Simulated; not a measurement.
SnGe5 at 8 levels of theory: results, times and hardware

SnGe5 has 6 atoms, and is taken here as neutral and with spin multiplicity 1. A run at the RPA@PBE/def2-TZVP level (290 basis functions) took 28 s, on 4 threads of an Intel Xeon at 2.5 GHz, building on an earlier run.

Neighbour distances: Sn–Ge 2.68 Å, Ge–Ge 2.54 to 2.92 Å. Single points, run with an electronic-structure code. Settings: no search from other starts. Each one ran with 4 threads of an Intel Xeon at 2.5 GHz.

Method      Basis                      Energy (hartree)  Correlation energy (hartree)  HOMO–LUMO gap (eV)  Wall time  Notes
PBE-D4      def2-TZVP (290 functions)  −10597.96161      –                             2.00                9.5 s      core potential; started from an earlier run
B97M-V      def2-TZVP (290 functions)  −10597.51461      –                             2.30                36 s       core potential; started from an earlier run
r²SCAN-D4   def2-TZVP (290 functions)  −10599.52830      –                             2.20                21 s       core potential; started from an earlier run
HF          STO-3G (117 functions)     −16222.06224      –                             8.14                4.6 s
PBE0-D4     def2-TZVP (290 functions)  −10598.20509      –                             3.39                47 s       core potential; started from an earlier run
r²SCANh-D4  def2-TZVP (290 functions)  −10599.47388      –                             2.72                42 s       core potential; started from an earlier run
MP2         def2-TZVP (290 functions)  −10591.84633      −1.58511                      –                   45 s       49 frozen orbitals; core potential; started from an earlier run
RPA@PBE     def2-TZVP (290 functions)  −10592.31344      −2.17647                      –                   28 s       49 frozen orbitals; core potential; started from an earlier run

No ratio to PBE-D4/def2-TZVP is drawn for the higher levels, because of a start from an earlier run.

The RPA@PBE/def2-TZVP run was launched with:
    dft run in.yaml --threads 4 --pin off --events-out ev --progress --plain --max-ram 4787MiB

Times are wall-clock times, each measured once on a host shared with other jobs, which makes it rough. The program was a development build of December 2026, and later builds may differ in speed. The results hold for the settings shown, and need not be converged.
